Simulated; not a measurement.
# Timings for Si4Cl2: PBE, CCSD(T) and more

Si4Cl2 has 6 atoms, and is taken here as neutral and with spin multiplicity 1. A run at the CCSD(T)/def2-TZVPP level (252 basis functions) took 3.9 min, on 4 threads of an Arm Neoverse N1, building on an earlier run.

Neighbour distances: Si–Cl 2.09 to 2.51 Å, Si–Si 2.23 to 2.29 Å. Single points, computed with an electronic-structure code. Settings: no search from other starts; started from an earlier run. Hardware for each run: 4 threads of an Arm Neoverse N1.
- PBE-D4 (def2-TZVP, 222 functions; also forces): 5.5 s; energy −2077.43625 hartree, HOMO–LUMO gap 0.12 eV, dipole 0.66 D
- r²SCAN-D4 (def2-TZVP, 222 functions): 11 s; energy −2078.19812 hartree, HOMO–LUMO gap 0.31 eV
- B3LYP-D4 (def2-TZVP, 222 functions): 8.5 s; energy −2078.48298 hartree, HOMO–LUMO gap 1.31 eV
- CAM-B3LYP-D4 (def2-TZVP, 222 functions): 12 s; energy −2078.39776 hartree, HOMO–LUMO gap 3.72 eV
- PBE0-D4 (def2-TZVP, 222 functions): 11 s; energy −2077.59009 hartree, HOMO–LUMO gap 1.61 eV
- CCSD(T) (def2-TZVPP, 252 functions; 30 frozen orbitals): 3.9 min; energy −2075.59395 hartree, correlation energy −0.90987 hartree

No ratio to PBE-D4/def2-TZVP is drawn for the higher levels, since the runs differ in settings.

The CCSD(T)/def2-TZVPP run was launched with `dft run in.yaml --threads 4 --pin off --events-out ev --progress --plain --max-ram 4787MiB`.

Each time is the wall time of a single run on a host shared with other jobs, which makes it rough. The program was a development build of December 2026, and later builds may differ in speed. The results hold for the settings shown, and need not be converged.
